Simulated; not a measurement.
# CH5BOSSi: results and run times by method

CH5BOSSi has 10 atoms, and is taken here as neutral and with spin multiplicity 1. A run at the CCSD(T)/def2-TZVPP level (247 basis functions) took 1.9 min, on 4 threads of an Arm Neoverse V2. Every run below took under five minutes.

Neighbour distances include: Si–S 2.15 Å, B–S 1.81 Å, Si–C 1.90 Å, B–Si 2.43 Å. Single points, computed with an electronic-structure code. Each one ran with 4 threads of an Arm Neoverse V2.

| Method | Basis | Energy (hartree) | Correlation energy (hartree) | HOMO–LUMO gap (eV) | Dipole (D) | Wall time | Notes |
| --- | --- | --- | --- | --- | --- | --- | --- |
| LDA | def2-TZVPP (247 functions) | −825.24814 | – | 3.76 | – | 1.2 s |  |
| BLYP-D4 | def2-TZVPP (247 functions) | −828.93605 | – | 3.89 | – | 2.0 s |  |
| B97M-V | def2-TZVPP (247 functions) | −828.78948 | – | 4.51 | – | 9.5 s |  |
| r²SCAN-D4 | def2-TZVPP (247 functions) | −828.84432 | – | 4.41 | 2.36 | 4.9 s | also forces |
| HSE06-D4 | def2-TZVPP (247 functions) | −828.53641 | – | 5.35 | – | 3.3 s |  |
| LC-ωPBE | def2-TZVPP (247 functions) | −828.67426 | – | 11.04 | – | 2.7 s |  |
| PBE0-D4 | def2-TZVPP (247 functions) | −828.55838 | – | 6.13 | – | 2.8 s |  |
| PBE-QIDH | def2-TZVPP (247 functions) | −828.35816 | – | – | – | 5.5 s | 13 frozen orbitals |
| MP2 | def2-QZVPP (461 functions) | −827.77208 | −0.85679 | – | – | 20 s | 13 frozen orbitals |
| RPA@PBE | def2-TZVPP (247 functions) | −828.15664 | −1.33086 | – | – | 5.5 s | 13 frozen orbitals |
| CCSD(T) | def2-TZVPP (247 functions) | −827.76693 | −0.87796 | – | – | 1.9 min | 13 frozen orbitals |

On like hardware and at like settings, PBE-QIDH/def2-TZVPP took about 4.6 times as long as LDA/def2-TZVPP, RPA@PBE/def2-TZVPP about 4.6 times and CCSD(T)/def2-TZVPP about 94 times. No ratio to LDA/def2-TZVPP is drawn for r²SCAN-D4/def2-TZVPP or MP2/def2-QZVPP, since the runs differ in settings.

The CCSD(T)/def2-TZVPP run was launched with `dft run in.yaml --threads 4 --pin off --events-out ev --progress --plain --max-ram 10444MiB`.

Each time is the wall time of a single run on a host shared with other jobs, which makes it rough. The times of the program are those of a development build of December 2026. Unless noted, its times include a search for a lower state from other starts. The results hold for the settings shown, and need not be converged.
